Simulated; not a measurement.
# How long does HSE06 take for Ba3ZnN2O?

The system is a crystal of composition Ba3ZnN2O. A run at the HSE06 level (7 atoms, 4×4×2 k mesh) needed 41 s, on 4 threads of an Intel Xeon 6975P-C (Granite Rapids). Every run below took under a minute.

Cell: 7 atoms, space group P4/mmm, edges of 4.108, 4.108 and 9.165 Å, angles of 90°, 22.09 Å³ per atom. Single points with forces, stress and bands on a path, run with an electronic-structure code. Settings: no spin polarisation. Each run used 4 threads of an Intel Xeon 6975P-C (Granite Rapids).
- PBE (plane waves to 420 eV with PAW; 6×6×4 mesh): 3.1 s; gap 0.48 eV, pressure 1.1 GPa, largest force 0.327 eV/Å
- r²SCAN (plane waves to 500 eV with PAW; 6×6×4 mesh): 4.3 s; gap 0.67 eV, pressure 0.0 GPa, largest force 0.001 eV/Å
- HSE06 (plane waves to 420 eV with PAW; 4×4×2 mesh): 41 s; gap 1.29 eV, pressure −0.1 GPa, largest force 0.172 eV/Å
- PBE0 (plane waves to 420 eV with PAW; 4×4×2 mesh): 38 s; gap 1.97 eV, pressure −0.1 GPa, largest force 0.164 eV/Å

No ratio to PBE is drawn for r²SCAN, HSE06 or PBE0, since the runs differ in settings.

Starting cell: 7 atoms, space group P4/mmm, edges of 4.133, 4.133 and 9.198 Å, angles of 90°, 22.45 Å³ per atom. Relaxation of cell and atoms, run with an electronic-structure code. Settings: plane waves to 500 eV with PAW; a 6×6×4 k mesh; no spin polarisation. r²SCAN took 23 s on 4 threads of an Intel Xeon 6975P-C (Granite Rapids). Result: relaxed volume 22.09 Å³/atom, gap 0.67 eV.

The HSE06 run was launched with `dft run input.yaml --threads 4 --pin off --max-ram 5529MiB --backend cpu --events-out ev --progress --plain --runs-dir out`.

Times are wall-clock times, each measured once on a shared host, where other jobs can slow it. The program was a development build of December 2026, and later builds may differ in speed. Gaps are read on the k mesh, which can miss the band edges. The results hold for the settings shown, and need not be converged.
